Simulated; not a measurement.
# How long does RPA@PBE take for Sr4Te3?

Sr4Te3 has 7 atoms, and is taken here as neutral and with spin multiplicity 1. A run at the RPA@PBE/def2-TZVP level (282 basis functions) finished in 25 s, on 4 threads of an Arm Neoverse V1, building on an earlier run. Every run below took under a minute.

Neighbour distances: Sr–Te 3.03 to 3.05 Å, Sr–Sr 4.16 to 4.78 Å. Single points, computed with an electronic-structure code. Settings: no search from other starts; core potential. Each run used 4 threads of an Arm Neoverse V1.

| Method | Basis | Energy (hartree) | Correlation energy (hartree) | HOMO–LUMO gap (eV) | Wall time | Notes |
| --- | --- | --- | --- | --- | --- | --- |
| LDA | def2-TZVP (282 functions) | −925.67641 | – | 1.12 | 3.8 s | started from an earlier run |
| PBE-D4 | def2-TZVP (282 functions) | −927.22471 | – | 1.16 | 7.0 s | started from an earlier run |
| r²SCAN-D4 | def2-TZVP (282 functions) | −927.61580 | – | 1.35 | 16 s | started from an earlier run |
| B3LYP-D4 | def2-TZVP (282 functions) | −927.56624 | – | 1.94 | 12 s | started from an earlier run |
| PBE0 | def2-TZVPD (309 functions) | −927.25629 | – | – | 14 s |  |
| ωB97M-V | def2-TZVP (282 functions) | −926.90993 | – | 4.68 | 40 s | started from an earlier run |
| MP2 | def2-TZVP (282 functions) | −924.83606 | −2.03351 | – | 15 s | 12 frozen orbitals; started from an earlier run |
| RPA@PBE | def2-TZVP (282 functions) | −925.43726 | −2.70867 | – | 25 s | 12 frozen orbitals; started from an earlier run |

No ratio to PBE-D4/def2-TZVP is drawn for the higher levels, because of different settings or a start from an earlier run.

The RPA@PBE/def2-TZVP run was launched with `dft run in.yaml --threads 4 --pin off --events-out ev --progress --plain --max-ram 4787MiB`.

Each time is the wall time of a single run on a shared host, where other jobs can slow it. The program was a development build of December 2026, and later builds may differ in speed. Results belong to these settings; their convergence is not shown here.
